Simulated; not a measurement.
# KNbO3 at 2 levels of theory: results, times and hardware

The system is a periodic cell of composition KNbO3. A run at the HSE06 level (40 atoms, 1×1×1 k mesh) took 52 s, on 7 threads of an Arm Neoverse V2.

Starting cell: 40 atoms, edges of 7.973 Å, angles of 90°, 12.67 Å³ per atom. Relaxation of the atoms and part of the cell, run with an electronic-structure code. Further output: populations. Settings: plane waves to 420 eV with PAW; a 1×1×1 shifted k mesh; no spin polarisation; symmetry off. PBEsol took 41 s on 7 threads of an Arm Neoverse V2. Result: relaxed volume 12.80 Å³/atom, gap 2.72 eV.

Another cell: 40 atoms, edges of 8.000 Å, angles of 90°, 12.80 Å³ per atom. Single point with forces, populations and analysis of states, computed with an electronic-structure code. Settings: plane waves to 420 eV with PAW; a 1×1×1 k mesh; no spin polarisation. HSE06 took 52 s on 7 threads of an Arm Neoverse V2. Result: gap 2.92 eV, largest force 2.343 eV/Å.

The forces show that the atoms are well away from equilibrium.

The HSE06 run was launched with `dft run in.yaml --threads 7 --pin off --max-ram 13300MiB --runs-dir r --events-out ev --progress --plain`.

Each time is the wall time of a single run on a host shared with other jobs, which makes it rough. The program was a development build of December 2026, and later builds may differ in speed. Gaps are read on the k mesh, which can miss the band edges. The 1×1×1 mesh is coarse, and a denser one would cost more. Results belong to these settings; their convergence is not shown here.
